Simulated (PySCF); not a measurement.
# How long does HSE06 take for C3H4Li?

C3H4Li has 8 atoms, and is taken here with a charge of +1 and with spin multiplicity 1. A run at the HSE06/def2-TZVP level (131 basis functions) needed 4.8 s in PySCF, on 1 thread of an AMD EPYC 9R14 (Zen 4).

Neighbour distances: C–C 1.31 to 1.51 Å, Li–C 2.24 to 2.32 Å, C–H 1.09 to 1.12 Å, Li–H 1.87 Å. Single points, computed with PySCF 2.14.0 (with in-house routines). Settings: def2-TZVP (131 functions); density fitting. Each run used 1 thread of an AMD EPYC 9R14 (Zen 4).
- LDA: 3.9 s; energy −122.74486 hartree, HOMO–LUMO gap 4.66 eV
- BLYP-D3(BJ): 4.4 s; energy −123.92996 hartree, HOMO–LUMO gap 4.74 eV
- HF: 0.51 s; energy −123.13381 hartree, HOMO–LUMO gap 11.83 eV
- HSE06: 4.8 s; energy −123.82553 hartree, HOMO–LUMO gap 6.16 eV
- PBE0-D3(BJ): 1.7 s; energy −123.81745 hartree, HOMO–LUMO gap 6.94 eV
- ωB97X-D3(BJ): 2.1 s; energy −124.04718 hartree, HOMO–LUMO gap 11.48 eV

At the same numerical settings on the same kind of machine, HSE06 took about 1.2 times as long as LDA. No ratio to LDA is drawn for PBE0-D3(BJ) or ωB97X-D3(BJ), because of a very short run.

Each time is the wall time of a single run on a shared host, where other jobs can slow it. Results belong to these settings; their convergence is not shown here.
